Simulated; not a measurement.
# CH4BN at 3 levels of theory: results, times and hardware

CH4BN (SMILES [BH3-][N+]#C) has 7 atoms, and is taken here as neutral and with spin multiplicity 3, which need not be its ground state. A run at the MP2/def2-SVPD level (92 basis functions) finished in 11 s, on 1 thread of an Intel Xeon 6975P-C (Granite Rapids).

Neighbour distances: C–N 1.15 Å, B–N 1.45 Å, C–H 1.05 Å, B–H 1.19 Å. Single points, run with an electronic-structure code. Settings: unrestricted. Each run used 1 thread of an Intel Xeon 6975P-C (Granite Rapids).
- HF (def2-SVPD, 92 functions): 9.0 s; energy −118.98976 hartree
- B3LYP (6-31G*, 53 functions): 26 s; energy −119.86875 hartree
- MP2 (def2-SVPD, 92 functions; 3 frozen orbitals): 11 s; energy −119.36262 hartree, correlation energy −0.37286 hartree

No ratio to HF/def2-SVPD is drawn for B3LYP/6-31G* or MP2/def2-SVPD, because of different settings or searches for a lower state.

The MP2/def2-SVPD run was launched with `dft run molecule.yaml --threads 1 --pin off --max-ram 2610MiB --events-out events.jsonl --progress --plain --runs-dir runs`.

Times are wall-clock times, each measured once on a host shared with other jobs, which makes it rough. The times of the program are those of a development build of December 2026. Unless noted, its times include a search for a lower state from other starts. Results belong to these settings; their convergence is not shown here.
